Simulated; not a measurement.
# Timings for C4H10F2O2Zr: SVWN5 and RPA@PBE0

C4H10F2O2Zr (SMILES CC[O][Zr]([F])([F])[O]CC) has 19 atoms, and is taken here as neutral and with spin multiplicity 3, which need not be its ground state. A run at the RPA@PBE0/def2-mTZVP level (225 basis functions) finished in 51 s, on 4 threads of an AMD EPYC 7R13 (Zen 3). Every run below took under a minute.

Neighbour distances include: Zr–F 2.06 to 2.07 Å, Zr–O 1.76 to 1.88 Å, C–O 1.39 to 1.41 Å, C–C 1.47 to 1.51 Å. The geometry need not be a minimum. Single point, computed with an electronic-structure code. Settings: def2-mTZVP (225 functions); unrestricted; core potential. RPA@PBE0 (12 frozen orbitals) took 51 s on 4 threads of an AMD EPYC 7R13 (Zen 3). Result: energy −554.48209 hartree, correlation energy −2.05153 hartree.

Another geometry was used too. Neighbour distances include: Zr–F 1.90 to 1.93 Å, Zr–O 1.86 to 2.00 Å, C–O 1.41 to 1.45 Å, C–C 1.52 to 1.54 Å. The geometry need not be a minimum. Single point with forces, run with an electronic-structure code. Settings: def2-TZVPD (438 functions); unrestricted; core potential. SVWN5 took 33 s on one NVIDIA H100 GPU and 4 threads of an AMD EPYC 7R13 (Zen 3). Result: energy −551.99505 hartree, dipole 3.50 D.

The RPA@PBE0/def2-mTZVP run was launched with `dft run in.yaml --threads 4 --pin off --events-out ev --progress --plain --max-ram 46080MiB --backend cpu`.

Times are wall-clock times, each measured once on a host shared with other jobs, which makes it rough. Other jobs may have used the GPU too. The program was a development build of December 2026, and later builds may differ in speed. Unless noted, its times include a search for a lower state from other starts. Results belong to these settings; their convergence is not shown here.
